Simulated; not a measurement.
# C2H8FNSi: results and run times by method

C2H8FNSi (SMILES N[SiH2]CCF) has 13 atoms, and is taken here as neutral and with spin multiplicity 1. A run at the CCSD(T)/def2-TZVPP level (278 basis functions) finished in 4.6 min, on 4 threads of an Arm Neoverse V1.

Neighbour distances include: Si–N 1.72 Å, Si–C 1.88 Å, C–F 1.39 Å, C–C 1.50 Å. Single points, computed with an electronic-structure code. Hardware for each run: 4 threads of an Arm Neoverse V1.

| Method | Basis | Energy (hartree) | Correlation energy (hartree) | HOMO–LUMO gap (eV) | Dipole (D) | Wall time | Notes |
| --- | --- | --- | --- | --- | --- | --- | --- |
| PBE-D4 | def2-TZVPP (278 functions) | −524.82916 | – | 5.63 | 2.43 | 2.9 s | also forces |
| r²SCAN-D4 | def2-TZVPP (278 functions) | −525.10374 | – | 6.46 | 2.50 | 6.0 s | also forces |
| B3LYP-D4 | def2-TZVPP (278 functions) | −525.29544 | – | 7.37 | 2.55 | 6.0 s | also forces |
| PBE0-D4 | def2-TZVPP (278 functions) | −524.87738 | – | 7.88 | – | 3.5 s |  |
| ωB97X-V | def2-TZVPP (278 functions) | −525.13404 | – | 12.27 | – | 9.0 s |  |
| B2PLYP | def2-TZVPP (278 functions) | −524.95667 | – | – | – | 6.0 s | 9 frozen orbitals |
| MP2 | def2-QZVPP (538 functions) | −524.38449 | −1.00841 | – | – | 32 s | 9 frozen orbitals |
| CCSD(T) | def2-TZVPP (278 functions) | −524.37389 | −1.01810 | – | – | 4.6 min | 9 frozen orbitals |

On like hardware and at like settings, r²SCAN-D4/def2-TZVPP took about 2.1 times as long as PBE-D4/def2-TZVPP, and B3LYP-D4/def2-TZVPP about 2.1 times. No ratio to PBE-D4/def2-TZVPP is drawn for the other higher levels, since the runs differ in settings.

The CCSD(T)/def2-TZVPP run was launched with `dft run in.yaml --threads 4 --pin off --events-out ev --progress --plain --max-ram 10444MiB`.

Times are wall-clock times, each measured once on a host shared with other jobs, which makes it rough. The times of the program are those of a development build of December 2026. Unless noted, its times include a search for a lower state from other starts. Results belong to these settings; their convergence is not shown here.
